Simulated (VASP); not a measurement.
# Be2ZnSe at 2 levels of theory: results, times and hardware

The system is a crystal of composition Be2ZnSe. A run at the r²SCAN level (8 atoms, 10×10×6 k mesh) finished in 30 min in VASP, with 1 MPI rank on an Intel Xeon.

Cell: 8 atoms, space group Cmcm, edges of 5.712, 5.712 and 5.656 Å, angles of 90°, 90° and 141.8°, 14.28 Å³ per atom. Single points with forces and stress, computed with VASP 6.6.1. Settings: a 10×10×6 k mesh; no spin polarisation.

| Method | Basis | Gap (eV) | Pressure (GPa) | Largest force (eV/Å) | Wall time | Hardware |
| --- | --- | --- | --- | --- | --- | --- |
| PBE | PAW (Be, Se, Zn), 600 eV | none | 0.2 | 0.033 | 8.2 min | 1 MPI rank, AMD EPYC (Zen 5) |
| r²SCAN | PAW (Be, Se, Zn), 660 eV | none | −0.7 | 0.198 | 30 min | 1 MPI rank, Intel Xeon |

No ratio is drawn from the two times, since the runs differ in hardware and settings. The time of r²SCAN includes a first step with PBE, which took 7.7 min.

Each step of the r²SCAN run was launched with `mpirun -np 1 vasp_std > vasp.out`.

Each time is the wall time of a single run on a shared host, where other jobs can slow it. The results hold for the settings shown, and need not be converged.
